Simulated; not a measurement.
# What HF and r²SCAN cost for GeNHOBr

GeNHOBr (SMILES O[N]=[Ge][Br]) has 5 atoms, and is taken here as neutral and with spin multiplicity 2. A run at the r²SCAN-D4/def2-SVP level (97 basis functions) took 4.2 s, on 2 threads of an Arm Neoverse V1.

Neighbour distances: Ge–Br 2.36 Å, Ge–N 1.75 Å, N–O 1.35 Å, O–H 0.98 Å. Single points, computed with an electronic-structure code. Settings: unrestricted. Each run used 2 threads of an Arm Neoverse V1.

| Method | Basis | Energy (hartree) | Wall time | Notes |
| --- | --- | --- | --- | --- |
| r²SCAN-D4 | def2-SVP (97 functions) | −4780.92692 | 4.2 s | no search from other starts |
| HF | STO-3G (47 functions) | −4724.55622 | 1.0 s |  |

No cost ratio is given, since the runs differ in settings.

The r²SCAN-D4/def2-SVP run was launched with `dft run input.yaml --threads 2 --pin off --max-ram 4350MiB --events-out events.jsonl --progress --plain --runs-dir runs`.

Times are wall-clock times, each measured once on a host shared with other jobs, which makes it rough. The times of the program are those of a development build of December 2026. Unless noted, its times include a search for a lower state from other starts. Results belong to these settings; their convergence is not shown here.
